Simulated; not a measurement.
# C3H8F2OSi at 8 levels of theory: results, times and hardware

C3H8F2OSi (SMILES CC(C)O[SiH](F)F) has 15 atoms, and is taken here as neutral and with spin multiplicity 1. A run at the CCSD(T)/def2-TZVPP level (340 basis functions) needed 10 s, on one NVIDIA H100 GPU and 2 threads of an AMD EPYC 7R13 (Zen 3). Every run below took under a minute.

Neighbour distances include: Si–F 1.58 to 1.59 Å, Si–O 1.61 Å, C–O 1.43 Å, C–C 1.51 Å. Single points, run with an electronic-structure code. Each run used one NVIDIA H100 GPU and 2 threads of an AMD EPYC 7R13 (Zen 3).

| Method | Basis | Energy (hartree) | Correlation energy (hartree) | HOMO–LUMO gap (eV) | Dipole (D) | Wall time | Notes |
| --- | --- | --- | --- | --- | --- | --- | --- |
| PBE-D4 | def2-TZVPP (340 functions) | −683.32419 | – | 7.26 | 2.46 | 3.3 s | also forces |
| r²SCAN-D4 | def2-TZVPP (340 functions) | −683.69490 | – | 8.14 | 2.52 | 4.3 s | also forces |
| B3LYP-D4 | def2-TZVPP (340 functions) | −683.95474 | – | 9.11 | 2.56 | 3.4 s | also forces |
| PBE0-D4 | def2-TZVPP (340 functions) | −683.37580 | – | 9.65 | – | 2.8 s |  |
| ωB97X-V | def2-TZVPP (340 functions) | −683.73883 | – | 14.03 | – | 3.8 s |  |
| B2PLYP | def2-TZVPP (340 functions) | −683.52700 | – | – | – | 4.0 s | 11 frozen orbitals |
| MP2 | def2-QZVPP (652 functions) | −682.83119 | −1.48230 | – | – | 4.5 s | 11 frozen orbitals |
| CCSD(T) | def2-TZVPP (340 functions) | −682.78206 | −1.46215 | – | – | 10 s | 11 frozen orbitals |

No ratio to PBE-D4/def2-TZVPP is drawn for the higher levels, because of different settings or a GPU on a shared host.

The CCSD(T)/def2-TZVPP run was launched with `dft run in.yaml --threads 2 --pin off --events-out ev --progress --plain --max-ram 22528MiB --backend cuda --devices 0, --max-vram 18GiB`.

Each time is the wall time of a single run on a shared host, where other jobs can slow it. Other jobs may have used the GPU too. The program was a development build of December 2026, and later builds may differ in speed. Unless noted, its times include a search for a lower state from other starts. Results belong to these settings; their convergence is not shown here.
